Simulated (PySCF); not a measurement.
# What PBE and B3LYP cost for C13H12N2OS2

C13H12N2OS2 (SMILES CSC(=S)NN=Cc1c(O)ccc2ccccc12) has 30 atoms, and is taken here as neutral and with spin multiplicity 1. An NMR calculation at the B3LYP/pcSseg-1 level (380 basis functions) finished in 5.1 min in PySCF, on 1 thread of an AMD EPYC 9R14 (Zen 4). Every run below took under ten minutes.

Neighbour distances include: C–S 1.63 to 1.81 Å, N–N 1.34 Å, C–O 1.33 Å, C–N 1.28 to 1.35 Å. NMR calculations, computed with PySCF 2.14.0 (with in-house routines). Settings: pcSseg-1 (380 functions); density fitting. Each one ran with 1 thread of an AMD EPYC 9R14 (Zen 4).

| Method | Mean C shielding (ppm) | Mean H shielding (ppm) | HOMO–LUMO gap (eV) | Wall time |
| --- | --- | --- | --- | --- |
| PBE | 54.7 | 24.58 | 2.41 | 5.9 min |
| B3LYP | 50.1 | 24.75 | 3.67 | 5.1 min |
| PBE0 | 56.1 | 24.54 | 4.00 | 5.6 min |

No ratio to PBE is drawn for B3LYP or PBE0, because of possibly different loads on the hosts. A busy host probably lengthened the runs of PBE, B3LYP and PBE0.

Each time is the wall time of a single run on a host shared with other jobs, which makes it rough. The results hold for the settings shown, and need not be converged.
